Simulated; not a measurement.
# How long does CCSD(T) take for CH5ClFNSi?

CH5ClFNSi (SMILES FCN[SiH2]Cl) has 10 atoms, and is taken here as neutral and with spin multiplicity 3, which need not be its ground state. A run at the CCSD(T)/def2-SVP level (103 basis functions) finished in 3.3 min, on 1 thread of an Arm Neoverse V2. Every run below took under five minutes.

Neighbour distances include: Si–Cl 2.06 Å, Si–N 1.71 Å, C–F 1.39 Å, C–N 1.41 Å. Single points, computed with an electronic-structure code. Settings: def2-SVP (103 functions); unrestricted. Each one ran with 1 thread of an Arm Neoverse V2.

| Method | Energy (hartree) | Correlation energy (hartree) | Wall time | Notes |
| --- | --- | --- | --- | --- |
| BLYP | −944.76727 | – | 27 s |  |
| PBE | −944.27875 | – | 30 s |  |
| r²SCAN | −944.67943 | – | 48 s |  |
| HF | −942.52735 | – | 15 s |  |
| BHLYP | −944.72427 | – | 28 s |  |
| CAM-B3LYP | −944.76242 | – | 30 s |  |
| PBE0 | −944.34824 | – | 38 s |  |
| MP2 | −943.21869 | −0.69134 | 14 s | 13 frozen orbitals |
| CCSD(T) | −943.29686 | −0.76950 | 3.3 min | 13 frozen orbitals |

No ratio to PBE is drawn for the higher levels, because of different settings or searches for a lower state. MP2 gives 90 % of the correlation energy of CCSD(T).

The CCSD(T) run was launched with `dft run in.yaml --threads 1 --pin off --max-ram 2610MiB --events-out events.jsonl --progress --plain --runs-dir runs`.

Each time is the wall time of a single run on a host shared with other jobs, which makes it rough. The times of the program are those of a development build of December 2026. Unless noted, its times include a search for a lower state from other starts. Results belong to these settings; their convergence is not shown here.
